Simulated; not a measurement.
# The cost of calculations on W24AgS48

The system is a supercell of composition W24AgS48. A run at the HSE06 level (73 atoms, 1×1×1 shifted k mesh) took 81 s, on one NVIDIA H100 GPU and 4 threads of an AMD EPYC 7R13 (Zen 3), building on an earlier run. Every run below took under five minutes.

Cell: 73 atoms, edges of 10.833, 10.833 and 12.165 Å, angles of 90°, 90° and 120°, 16.93 Å³ per atom. Single points with forces, computed with an electronic-structure code. Settings: spin-polarised; total moment held. Each one ran with one NVIDIA H100 GPU and 4 threads of an AMD EPYC 7R13 (Zen 3).
- PBE (plane waves to 420 eV with PAW (an earlier set); 2×2×2 shifted mesh; started from an earlier run; also populations, field gradients and analysis of states): 29 s; no gap, largest force 0.170 eV/Å, net moment 1.00 μB
- r²SCAN (plane waves to 500 eV with PAW (an earlier set); 2×2×2 shifted mesh): 25 s; no gap, largest force 0.309 eV/Å, net moment 1.00 μB
- HSE06 (plane waves to 420 eV with PAW (an earlier set); 1×1×1 shifted mesh; started from an earlier run; also populations, field gradients and analysis of states): 81 s; largest force 0.516 eV/Å

No ratio to PBE is drawn for r²SCAN or HSE06, since the runs differ in settings. At one k point in this cell, the results of HSE06 may be off.

Each time is the wall time of a single run on a host shared with other jobs, which makes it rough. Other jobs may have used the GPU too. The program was a development build of December 2026, and later builds may differ in speed. With spin, its times can include a search for a lower state. Results belong to these settings; their convergence is not shown here.
